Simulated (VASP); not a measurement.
# How long does r²SCAN take for NdCo2Ge2?

The system is a crystal of composition NdCo2Ge2. A run at the r²SCAN level (5 atoms, 10×10×10 k mesh) took 26 min in VASP, with 4 MPI ranks on an AMD EPYC 9R45 (Zen 5).

Cell: 5 atoms, space group I4/mmm, edges of 5.852 Å, angles of 140.2°, 140.2° and 57.6°, 16.31 Å³ per atom. Single point with forces, stress and populations, computed with VASP 6.6.1. Settings: plane waves to 600 eV with PAW (Co, Ge_d, Nd); a 9×9×9 k mesh; spin-polarised. PBEsol took 53 min with 1 MPI rank on an AMD EPYC (Zen 5). Result: no gap, pressure −2.9 GPa, largest force 0.006 eV/Å, net moment 3.72 μB.

Another cell: 5 atoms, space group I4/mmm, edges of 5.670 Å, angles of 137.3°, 137.3° and 62°, 16.59 Å³ per atom. Single point with forces, stress and populations, run with VASP 6.6.1. Settings: plane waves to 520 eV with PAW (Co, Ge_d, Nd); a 10×10×10 k mesh; spin-polarised. r²SCAN took 26 min with 4 MPI ranks on an AMD EPYC 9R45 (Zen 5). Result: no gap, pressure −0.9 GPa, largest force 0.105 eV/Å, net moment 4.60 μB.

The time of r²SCAN includes a first step with PBE, which took 7.7 min.

Each step of the r²SCAN run was launched with `mpirun -np 4 vasp_std > vasp.out`.

Times are wall-clock times, each measured once on a shared host, where other jobs can slow it. Some runs may not have reached the lowest state. Results belong to these settings; their convergence is not shown here.
